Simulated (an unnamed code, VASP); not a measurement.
# Ba8Hf7ZnO24: results and run times by method

The system is a supercell of composition Ba8Hf7ZnO24 with a charge of −2 per cell. A run at the HSE06 level (40 atoms, 1×1×1 shifted k mesh) took 11 s in the unnamed code, on one NVIDIA GB200 GPU and 8 threads of an Arm Neoverse V2.

Cell: 40 atoms, edges of 8.315 Å, angles of 90°, 14.37 Å³ per atom. Single points with forces, populations and analysis of states, computed with the unnamed code. Settings: a 1×1×1 shifted k mesh; no spin polarisation; symmetry off. Hardware for each run: one NVIDIA GB200 GPU and 8 threads of an Arm Neoverse V2.
- r²SCAN (plane waves to 500 eV with PAW): 3.0 s; gap 4.56 eV, largest force 0.072 eV/Å
- HSE06 (plane waves to 420 eV with PAW): 11 s; gap 5.76 eV, largest force 0.110 eV/Å

No ratio is drawn from the two times, since the runs differ in settings.

Starting cell: 40 atoms, edges of 8.315 Å, angles of 90°, 14.37 Å³ per atom. Its atoms' positions may differ from those above. Relaxation of the atoms, computed with the unnamed code. Further output: populations and analysis of states. Settings: plane waves to 420 eV with PAW; a 1×1×1 shifted k mesh; no spin polarisation; symmetry off. HSE06 took 14 s on one NVIDIA GB200 GPU and 8 threads of an Arm Neoverse V2. Result: gap 5.76 eV.

The cell is the same as at the start just above. Single point with forces and stress, computed with VASP 6.6.1. Settings: plane waves to 520 eV with PAW (Ba_sv, Hf_pv, O, Zn); a 1×1×1 shifted k mesh; no spin polarisation; symmetry off. PBEsol result: largest force 0.180 eV/Å.

The HSE06 (single point) run was launched with `dft run in.yaml --threads 8 --pin off --max-ram 118750MiB --runs-dir r --events-out ev --progress --plain --backend cuda --devices 0, --max-vram 170GiB`.

Each time is the wall time of a single run on a host shared with other jobs, which makes it rough. Other jobs may have used the GPU too. The times of the unnamed code are those of a development build of December 2026. Gaps lie between the cell's highest filled and lowest empty level on the k mesh. The 1×1×1 mesh is coarse, and a denser one would cost more. The results hold for the settings shown, and need not be converged.
